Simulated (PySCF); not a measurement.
# Timings for C4H9ClOSi: BLYP and PBE0

C4H9ClOSi (SMILES COC1CC1[SiH2]Cl) has 16 atoms, and is taken here as neutral and with spin multiplicity 1. An NMR calculation at the PBE0/pcSseg-1 level (178 basis functions) finished in 15 s in PySCF, on 1 thread of an Arm Neoverse V2.

Neighbour distances include: Si–Cl 2.02 Å, Si–C 1.88 Å, C–O 1.39 to 1.41 Å, C–C 1.49 to 1.51 Å. NMR calculations, run with PySCF 2.14.0 (with in-house routines). Settings: pcSseg-1 (178 functions); density fitting.

| Method | Mean C shielding (ppm) | Mean H shielding (ppm) | HOMO–LUMO gap (eV) | Wall time | Hardware | Notes |
| --- | --- | --- | --- | --- | --- | --- |
| BLYP | 139.7 | 28.84 | 5.54 | 20 s | 1 thread, Arm Neoverse V1 | continuum solvent, dimethylsulfoxide; also field gradients |
| PBE0 | 151.0 | 28.93 | 7.79 | 15 s | 1 thread, Arm Neoverse V2 |  |

No ratio is drawn from the two times, since the runs differ in hardware and settings.

Each time is the wall time of a single run on a shared host, where other jobs can slow it. The results hold for the settings shown, and need not be converged.
